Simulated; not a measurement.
# How long does CCSD(T) take for C4H2F2S?

C4H2F2S (SMILES Fc1cscc1F) has 9 atoms, and is taken here as neutral and with spin multiplicity 1. A run at the CCSD(T)/def2-SVP level (112 basis functions) finished in 10 s, on 2 threads of an Intel Xeon Platinum 8375C (Ice Lake).

Neighbour distances: C–S 1.72 Å, C–F 1.32 Å, C–C 1.37 to 1.43 Å, C–H 1.09 Å. Single points, computed with an electronic-structure code. Each run used 2 threads of an Intel Xeon Platinum 8375C (Ice Lake).

| Method | Basis | Energy (hartree) | Correlation energy (hartree) | HOMO–LUMO gap (eV) | Dipole (D) | Wall time | Notes |
| --- | --- | --- | --- | --- | --- | --- | --- |
| PBE0 | def2-SVPD (169 functions) | −750.60085 | – | 6.50 | 1.89 | 4.2 s | also forces |
| MP2 | def2-TZVPP (256 functions) | −750.44161 | −1.28594 | – | – | 6.9 s | 11 frozen orbitals |
| CCSD(T) | def2-SVP (112 functions) | −749.66384 | −1.07385 | – | – | 10 s | 11 frozen orbitals |

No ratio to PBE0/def2-SVPD is drawn for MP2/def2-TZVPP or CCSD(T)/def2-SVP, since the runs differ in settings.

Another geometry was used too. Neighbour distances: C–S 1.71 Å, C–F 1.34 Å, C–C 1.36 to 1.42 Å, C–H 1.07 Å. Single point, computed with an electronic-structure code. Settings: def2-SVP (112 functions); no search from other starts. r²SCAN-D4 took 5.1 s on 2 threads of an AMD EPYC (Zen 3). Result: energy −750.88042 hartree, HOMO–LUMO gap 4.96 eV.

The CCSD(T)/def2-SVP run was launched with `dft run input.yaml --threads 2 --pin off --max-ram 4350MiB --events-out events.jsonl --progress --plain --runs-dir runs`.

Times are wall-clock times, each measured once on a host shared with other jobs, which makes it rough. The times of the program are those of a development build of December 2026. Unless noted, its times include a search for a lower state from other starts. The results hold for the settings shown, and need not be converged.
